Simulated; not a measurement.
# The cost of calculations on C2H5AlSi

C2H5AlSi has 9 atoms, and is taken here as neutral and with spin multiplicity 1. A run at the CCSD(T)/def2-TZVPP level (216 basis functions) finished in 80 s, on 2 threads of an Arm Neoverse V1. Every run below took under five minutes.

Neighbour distances include: Al–Si 2.50 Å, Si–C 1.73 Å, Al–C 2.15 to 2.43 Å, C–C 1.33 Å. Single points, computed with an electronic-structure code. Settings: def2-TZVPP (216 functions). Hardware for each run: 2 threads of an Arm Neoverse V1.

| Method | Energy (hartree) | Correlation energy (hartree) | HOMO–LUMO gap (eV) | Wall time | Notes |
| --- | --- | --- | --- | --- | --- |
| PBE-D4 | −610.70275 | – | – | 2.8 s |  |
| r²SCAN-D4 | −610.98772 | – | – | 6.5 s |  |
| B3LYP-D4 | −611.14761 | – | – | 3.9 s |  |
| PBE0-D4 | −610.75575 | – | 4.92 | 4.3 s |  |
| ωB97M-V | −611.00467 | – | – | 15 s |  |
| CCSD(T) | −610.02404 | −0.59696 | – | 80 s | 12 frozen orbitals |

On like hardware and at like settings, r²SCAN-D4 took about 2.4 times as long as PBE-D4, ωB97M-V about 5.3 times and CCSD(T) about 29 times.

The CCSD(T) run was launched with `dft run in.yaml --threads 2 --pin off --events-out ev --progress --plain --max-ram 4352MiB`.

Each time is the wall time of a single run on a shared host, where other jobs can slow it. The program was a development build of December 2026, and later builds may differ in speed. Unless noted, its times include a search for a lower state from other starts. The results hold for the settings shown, and need not be converged.
